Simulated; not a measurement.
# What HF and r²SCAN cost for C5H10F

C5H10F (SMILES C[C+](C)C(C)F) has 16 atoms, and is taken here with a charge of +1 and with spin multiplicity 1. A run at the r²SCAN-D4/def2-SVP level (134 basis functions) took 1.8 s, on 2 threads of an Intel Xeon at 2.7 GHz.

Neighbour distances: C–F 1.37 Å, C–C 1.44 to 1.54 Å, C–H 1.08 to 1.10 Å. Single points, computed with an electronic-structure code. Each one ran with 2 threads of an Intel Xeon at 2.7 GHz.

| Method | Basis | Energy (hartree) | Wall time | Notes |
| --- | --- | --- | --- | --- |
| r²SCAN-D4 | def2-SVP (134 functions) | −295.70316 | 1.8 s | no search from other starts |
| HF | STO-3G (40 functions) | −290.65103 | 0.31 s |  |

No cost ratio is given, since the runs differ in settings.

The r²SCAN-D4/def2-SVP run was launched with `dft run input.yaml --threads 2 --pin off --max-ram 4350MiB --events-out events.jsonl --progress --plain --runs-dir runs`.

Times are wall-clock times, each measured once on a shared host, where other jobs can slow it. The times of the program are those of a development build of December 2026. Unless noted, its times include a search for a lower state from other starts. Results belong to these settings; their convergence is not shown here.
